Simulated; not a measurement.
# C5H5NO2 at 2 levels of theory: results, times and hardware

C5H5NO2 (SMILES C=C(CC#N)C(=O)O) has 13 atoms, and is taken here as neutral and with spin multiplicity 3, which need not be its ground state. A run at the PBE0/def2-SVPD level (206 basis functions) took 8.4 s, on 4 threads of an Arm Neoverse V1.

Neighbour distances include: C–O 1.21 to 1.35 Å, C–N 1.16 Å, C–C 1.34 to 1.52 Å, O–H 0.97 Å. Single point, run with an electronic-structure code. Settings: def2-SVPD (206 functions); unrestricted. PBE0 took 8.4 s on 4 threads of an Arm Neoverse V1. Result: energy −397.86585 hartree.

Another geometry was used too. Neighbour distances include: C–O 1.20 to 1.34 Å, C–N 1.14 Å, C–C 1.33 to 1.51 Å, O–H 0.97 Å. Single point, computed with an electronic-structure code. Settings: def2-SVP (137 functions); unrestricted; no search from other starts. r²SCAN-D4 took 4.2 s on 4 threads of an Arm Neoverse V1. Result: energy −398.07235 hartree.

The PBE0/def2-SVPD run was launched with `dft run input.yaml --threads 4 --pin off --max-ram 7830MiB --events-out events.jsonl --progress --plain --runs-dir runs`.

Each time is the wall time of a single run on a shared host, where other jobs can slow it. The times of the program are those of a development build of December 2026. Unless noted, its times include a search for a lower state from other starts. Results belong to these settings; their convergence is not shown here.
